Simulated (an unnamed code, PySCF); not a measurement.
# AlSiH4Cl: results and run times by method

AlSiH4Cl (SMILES [AlH2][SiH2]Cl) has 7 atoms, and is taken here as neutral and with spin multiplicity 1. A run at the CCSD(T)/def2-TZVPP level (182 basis functions) finished in 25 s in the unnamed code, on 2 threads of an Arm Neoverse V1.

Neighbour distances: Si–Cl 2.09 Å, Al–Si 2.46 Å, Si–H 1.49 Å, Al–H 1.59 Å. Single points, computed with the unnamed code. Each one ran with 2 threads of an Arm Neoverse V1.

| Method | Basis | Energy (hartree) | Correlation energy (hartree) | HOMO–LUMO gap (eV) | Dipole (D) | Wall time | Notes |
| --- | --- | --- | --- | --- | --- | --- | --- |
| LDA | def2-TZVPP (182 functions) | −990.83266 | – | 3.19 | – | 1.1 s |  |
| revPBE-D4 | def2-TZVPP (182 functions) | −994.39260 | – | 3.44 | – | 1.8 s |  |
| B97M-V | def2-TZVPP (182 functions) | −994.33115 | – | 3.74 | – | 8.5 s |  |
| r²SCAN-D4 | def2-TZVPP (182 functions) | −994.49017 | – | 3.87 | 1.64 | 4.8 s | also forces |
| BHLYP-D4 | def2-TZVPP (182 functions) | −994.58767 | – | 7.06 | – | 2.8 s |  |
| HSE06-D4 | def2-TZVPP (182 functions) | −994.16862 | – | 4.47 | – | 2.8 s |  |
| PBE0-D4 | def2-TZVPP (182 functions) | −994.18978 | – | 5.23 | – | 2.6 s |  |
| PBE-QIDH | def2-TZVPP (182 functions) | −993.92778 | – | – | – | 4.4 s | 15 frozen orbitals |
| MP2 | def2-QZVPP (330 functions) | −993.19587 | −0.42757 | – | – | 12 s | 15 frozen orbitals |
| RPA@PBE | def2-TZVPP (182 functions) | −993.43427 | −0.73888 | – | – | 3.4 s | 15 frozen orbitals |
| CCSD(T) | def2-TZVPP (182 functions) | −993.20024 | −0.46091 | – | – | 25 s | 15 frozen orbitals |

With matching settings and hardware, PBE-QIDH/def2-TZVPP took about 4.0 times as long as LDA/def2-TZVPP, RPA@PBE/def2-TZVPP about 3.1 times and CCSD(T)/def2-TZVPP about 22 times. No ratio to LDA/def2-TZVPP is drawn for r²SCAN-D4/def2-TZVPP or MP2/def2-QZVPP, since the runs differ in settings.

Another geometry was used too. Neighbour distances: Si–Cl 2.23 Å, Al–Si 2.48 Å, Si–H 1.48 Å, Al–H 1.59 Å. Single point, run with PySCF 2.14.0. Settings: DZP-DKH (92 functions); sfX2C; density fitting with def2-universal-jkfit. G₀W₀@r2SCANh result: HOMO–LUMO gap 8.78 eV.

The GW gap is that between quasiparticle levels.

The CCSD(T)/def2-TZVPP run was launched with `dft run in.yaml --threads 2 --pin off --events-out ev --progress --plain --max-ram 4352MiB`.

Times are wall-clock times, each measured once on a shared host, where other jobs can slow it. The times of the unnamed code are those of a development build of December 2026. Unless noted, its times include a search for a lower state from other starts. The results hold for the settings shown, and need not be converged.
